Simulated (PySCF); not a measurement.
# TiAlH7O4 at 9 levels of theory: results, times and hardware

TiAlH7O4 has 13 atoms, and is taken here as neutral and with spin multiplicity 1. A run at the CCSD(T)/def2-SVP level (140 basis functions) needed 8.8 min in PySCF, on 2 threads of an Arm Neoverse V2. Every run below took under ten minutes.

Neighbour distances include: Ti–Al 3.00 Å, Ti–O 1.79 to 1.97 Å, Al–O 1.85 Å, Ti–H 2.14 Å. Single points, computed with PySCF 2.14.0. Settings: density fitting. Each one ran with 2 threads of an Arm Neoverse V2.

| Method | Basis | Energy (hartree) | Correlation energy (hartree) | HOMO–LUMO gap (eV) | Dipole (D) | Wall time | Notes |
| --- | --- | --- | --- | --- | --- | --- | --- |
| PBE-D4 | def2-TZVPP (328 functions) | −1396.73416 | – | 3.36 | 2.03 | 69 s |  |
| SVWN5 | def2-TZVPP (328 functions) | −1392.16444 | – | 3.19 | 1.94 | 53 s |  |
| r²SCAN-D4 | def2-TZVPP (328 functions) | −1397.20869 | – | 3.75 | 2.05 | 2.7 min |  |
| B3LYP-D4 | def2-TZVPP (328 functions) | −1397.46046 | – | 5.17 | 1.94 | 66 s |  |
| PBE0-D4 | def2-TZVPP (328 functions) | −1396.75437 | – | 5.68 | 1.93 | 66 s |  |
| ωB97M-V | def2-TZVPP (328 functions) | −1397.21046 | – | 10.16 | 1.97 | 4.1 min |  |
| B2PLYP | def2-TZVPP (328 functions) | −1396.92213 | – | – | – | 65 s | 14 frozen orbitals |
| MP2 | def2-TZVPP (328 functions) | −1395.73488 | −1.51238 | – | – | 19 s | 14 frozen orbitals |
| CCSD(T) | def2-SVP (140 functions) | −1394.86268 | −1.23490 | – | – | 8.8 min | 14 frozen orbitals |

On like hardware and at like settings, ωB97M-V/def2-TZVPP took about 3.5 times as long as PBE-D4/def2-TZVPP, B2PLYP/def2-TZVPP about as long and MP2/def2-TZVPP about 0.28 times. A ratio under one can come from fewer iterations or a quieter host. No ratio to PBE-D4/def2-TZVPP is drawn for CCSD(T)/def2-SVP, since the runs differ in settings.

The CCSD(T)/def2-SVP run was launched with `python input.py`.

Each time is the wall time of a single run on a host shared with other jobs, which makes it rough. The results hold for the settings shown, and need not be converged.
